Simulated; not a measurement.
# CBO: results and run times by method

CBO has 3 atoms, and is taken here with a charge of +1 and with spin multiplicity 3, which need not be its ground state. A run at the CCSDT(Q)/cc-pVTZ level (90 basis functions) needed 37 s, on one NVIDIA H100 GPU and 2 threads of an AMD EPYC 7R13 (Zen 3). Every run below took under a minute.

Neighbour distances: B–O 1.21 Å, B–C 1.54 Å. Single points, run with an electronic-structure code. Settings: cc-pVTZ (90 functions).

| Method | Energy (hartree) | Correlation energy (hartree) | Wall time | Hardware | Notes |
| --- | --- | --- | --- | --- | --- |
| PBE | −137.46496 | – | 8.5 s | 1 × NVIDIA H100 + 2 threads, AMD EPYC 7R13 (Zen 3) | unrestricted |
| r²SCAN | −137.56105 | – | 5.5 s | 1 × NVIDIA H100 + 2 threads, AMD EPYC 7R13 (Zen 3) | unrestricted |
| HF | −136.96565 | – | 2.7 s | 1 thread, AMD EPYC 7R13 (Zen 3) | unrestricted |
| B3LYP | −137.62848 | – | 2.8 s | 1 × NVIDIA H100 + 2 threads, AMD EPYC 7R13 (Zen 3) | unrestricted |
| PBE0 | −137.45932 | – | 5.5 s | 1 × NVIDIA H100 + 2 threads, AMD EPYC 7R13 (Zen 3) | unrestricted |
| ωB97M-V | −137.57999 | – | 4.5 s | 1 × NVIDIA H100 + 2 threads, AMD EPYC 7R13 (Zen 3) | unrestricted |
| B2PLYP | −137.51776 | – | 4.2 s | 1 × NVIDIA H100 + 2 threads, AMD EPYC 7R13 (Zen 3) | 3 frozen orbitals; unrestricted |
| RPA@PBE | −137.54569 | −0.65309 | 6.5 s | 1 × NVIDIA H100 + 2 threads, AMD EPYC 7R13 (Zen 3) | 3 frozen orbitals; unrestricted |
| CCSD(T) | −137.35079 | −0.42154 | 22 s | 1 × NVIDIA H100 + 2 threads, AMD EPYC 7R13 (Zen 3) | 3 frozen orbitals; restricted open-shell |
| CCSDT(Q) | −137.35435 | −0.42510 | 37 s | 1 × NVIDIA H100 + 2 threads, AMD EPYC 7R13 (Zen 3) | 3 frozen orbitals; restricted open-shell |

No ratio to PBE is drawn for the higher levels, because of different settings or searches for a lower state. ⟨S²⟩ of the unrestricted determinant reaches 2.91, against 2.00 for a pure spin state. CCSDT(Q) lies 3.56 millihartree below CCSD(T). The T1 diagnostic reaches 0.064, so coupled cluster is less dependable here than usual.

The CCSDT(Q) run was launched with `dft run in.yaml --threads 2 --pin off --events-out ev --progress --plain --max-ram 16896MiB --backend cuda --devices 0, --max-vram 18GiB`.

Each time is the wall time of a single run on a host shared with other jobs, which makes it rough. Other jobs may have used the GPU too. The times of the program are those of a development build of December 2026. Unless noted, its times include a search for a lower state from other starts. Results belong to these settings; their convergence is not shown here.
